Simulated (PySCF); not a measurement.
# Timings for SiH2SF: HF, CCSD(T) and more

SiH2SF has 5 atoms, and is taken here with a charge of +1 and with spin multiplicity 1. A run at the CCSD(T)/STO-3G level (25 basis functions) took 0.99 s in PySCF, on 1 thread of an Intel Xeon Platinum 8488C (Sapphire Rapids).

Neighbour distances: Si–S 2.10 Å, Si–F 1.60 Å, Si–H 1.48 Å. Single points, run with PySCF 2.14.0. Settings: STO-3G (25 functions).

| Method | Energy (hartree) | Correlation energy (hartree) | HOMO–LUMO gap (eV) | Wall time | Hardware | Notes |
| --- | --- | --- | --- | --- | --- | --- |
| HF | −777.69321 | – | 9.97 | 0.52 s | 1 thread, Arm Neoverse V2 |  |
| B3LYP | −779.18056 | – | 1.10 | 5.1 s | 1 thread, Intel Xeon Platinum 8488C (Sapphire Rapids) |  |
| PBE0 | −778.85334 | – | 1.54 | 4.8 s | 1 thread, Intel Xeon Platinum 8488C (Sapphire Rapids) |  |
| B2PLYP | −778.77643 | – | – | 3.9 s | 1 thread, Arm Neoverse V1 | 11 frozen orbitals |
| MP2 | −777.76575 | −0.07255 | – | 0.89 s | 1 thread, Intel Xeon Platinum 8488C (Sapphire Rapids) | 11 frozen orbitals |
| CISD | −777.79225 | −0.09904 | – | 0.68 s | 1 thread, Intel Xeon Platinum 8488C (Sapphire Rapids) | 11 frozen orbitals |
| CCSD(T) | −777.80772 | −0.11452 | – | 0.99 s | 1 thread, Intel Xeon Platinum 8488C (Sapphire Rapids) | 11 frozen orbitals |

No ratio to HF is drawn for the higher levels, since the runs differ in hardware and settings. MP2 gives 63 % of the correlation energy of CCSD(T).

The CCSD(T) run was launched with `OMP_NUM_THREADS=1 python input.py`.

Times are wall-clock times, each measured once on a shared host, where other jobs can slow it. The results hold for the settings shown, and need not be converged.
